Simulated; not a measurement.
# LaMn: results and run times by method

The system is a crystal of composition LaMn. A run at the r²SCAN level (2 atoms, 10×10×10 k mesh) needed 13 s, on 2 threads of an Arm Neoverse V2. Every run below took under a minute.

Cell: 2 atoms, space group Pm-3m, edges of 3.672 Å, angles of 90°, 24.77 Å³ per atom. Single points with forces, stress and populations, run with an electronic-structure code. Settings: spin-polarised. Hardware for each run: 2 threads of an Arm Neoverse V2.
- PBE (plane waves to 420 eV with PAW; 6×6×6 mesh): 2.3 s; no gap, pressure 0.0 GPa, net moment 2.98 μB
- r²SCAN (plane waves to 500 eV with PAW; 10×10×10 mesh): 13 s; no gap, pressure 4.6 GPa, net moment 3.67 μB

No cost ratio is given, since the runs differ in settings.

The r²SCAN run was launched with `dft run input.yaml --threads 2 --pin off --max-ram 2662MiB --backend cpu --events-out ev --progress --plain --runs-dir out`.

Times are wall-clock times, each measured once on a shared host, where other jobs can slow it. The program was a development build of December 2026, and later builds may differ in speed. With spin, its times can include a search for a lower state. The results hold for the settings shown, and need not be converged.
